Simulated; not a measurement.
# What HF and r²SCAN cost for C3H9MgNO

C3H9MgNO has 15 atoms, and is taken here as neutral and with spin multiplicity 1. A run at the r²SCAN-D4/def2-SVP level (133 basis functions) took 3.3 s, on 2 threads of an Arm Neoverse V1.

Neighbour distances include: Mg–O 1.75 Å, C–O 1.28 Å, C–N 1.33 Å, C–C 1.52 Å. No bond of normal length joins C2H6 and CH3MgNO, which come within 2.20 Å. Single points, run with an electronic-structure code. Hardware for each run: 2 threads of an Arm Neoverse V1.
- r²SCAN-D4 (def2-SVP, 133 functions; no search from other starts): 3.3 s; energy −449.31624 hartree, HOMO–LUMO gap 2.77 eV
- HF (STO-3G, 43 functions): 0.22 s; energy −442.08656 hartree

No ratio is drawn from the two times, since the runs differ in settings.

The r²SCAN-D4/def2-SVP run was launched with `dft run input.yaml --threads 2 --pin off --max-ram 6090MiB --events-out events.jsonl --progress --plain --runs-dir runs`.

Each time is the wall time of a single run on a shared host, where other jobs can slow it. The times of the program are those of a development build of December 2026. Unless noted, its times include a search for a lower state from other starts. The results hold for the settings shown, and need not be converged.
